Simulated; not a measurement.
# Timings for CH8GeSSi: HF and r²SCAN

CH8GeSSi (SMILES C[S]([SiH3])=[GeH2]) has 12 atoms, and is taken here as neutral and with spin multiplicity 1. A run at the r²SCAN-D4/def2-SVP level (122 basis functions) finished in 2.9 s, on 2 threads of an Arm Neoverse V1. Every run below took under ten seconds.

Neighbour distances include: Ge–S 2.54 Å, Si–S 2.18 Å, C–S 1.82 Å, Ge–H 1.64 to 1.65 Å. Single points, computed with an electronic-structure code. Hardware for each run: 2 threads of an Arm Neoverse V1.
- r²SCAN-D4 (def2-SVP, 122 functions; no search from other starts): 2.9 s; energy −2806.98626 hartree
- HF (STO-3G, 49 functions): 0.30 s; energy −2772.54296 hartree

No cost ratio is given, since the runs differ in settings.

The r²SCAN-D4/def2-SVP run was launched with `dft run input.yaml --threads 2 --pin off --max-ram 4350MiB --events-out events.jsonl --progress --plain --runs-dir runs`.

Times are wall-clock times, each measured once on a host shared with other jobs, which makes it rough. The times of the program are those of a development build of December 2026. Unless noted, its times include a search for a lower state from other starts. Results belong to these settings; their convergence is not shown here.
